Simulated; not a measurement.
# C4H6F2Si at 4 levels of theory: results, times and hardware

C4H6F2Si (SMILES FC1=C[SiH](F)CC1) has 13 atoms, and is taken here as neutral and with spin multiplicity 1. A run at the CCSD(T)/def2-SVP level (132 basis functions) needed 21 s, on 4 threads of an Arm Neoverse V1.

Neighbour distances include: Si–F 1.63 Å, Si–C 1.84 to 1.89 Å, C–F 1.33 Å, C–C 1.34 to 1.54 Å. Single points, computed with an electronic-structure code. Hardware for each run: 4 threads of an Arm Neoverse V1.

| Method | Basis | Energy (hartree) | Correlation energy (hartree) | HOMO–LUMO gap (eV) | Dipole (D) | Wall time | Notes |
| --- | --- | --- | --- | --- | --- | --- | --- |
| PBE0 | def2-SVPD (198 functions) | −644.44063 | – | 7.43 | 1.96 | 4.8 s | also forces |
| MP2 | def2-TZVPP (312 functions) | −644.25911 | −1.26052 | – | – | 7.5 s | 11 frozen orbitals |
| CCSD(T) | def2-SVP (132 functions) | −643.53805 | −1.07326 | – | – | 21 s | 11 frozen orbitals |

No ratio to PBE0/def2-SVPD is drawn for MP2/def2-TZVPP or CCSD(T)/def2-SVP, since the runs differ in settings.

Another geometry was used too. Neighbour distances include: Si–F 1.62 Å, Si–C 1.87 to 1.91 Å, C–F 1.35 Å, C–C 1.33 to 1.54 Å. Single point, computed with an electronic-structure code. Settings: def2-SVP (132 functions); no search from other starts. r²SCAN-D4 took 1.9 s on 4 threads of an Arm Neoverse V1. Result: energy −644.70393 hartree.

The CCSD(T)/def2-SVP run was launched with `dft run input.yaml --threads 4 --pin off --max-ram 7830MiB --events-out events.jsonl --progress --plain --runs-dir runs`.

Each time is the wall time of a single run on a host shared with other jobs, which makes it rough. The times of the program are those of a development build of December 2026. Unless noted, its times include a search for a lower state from other starts. Results belong to these settings; their convergence is not shown here.
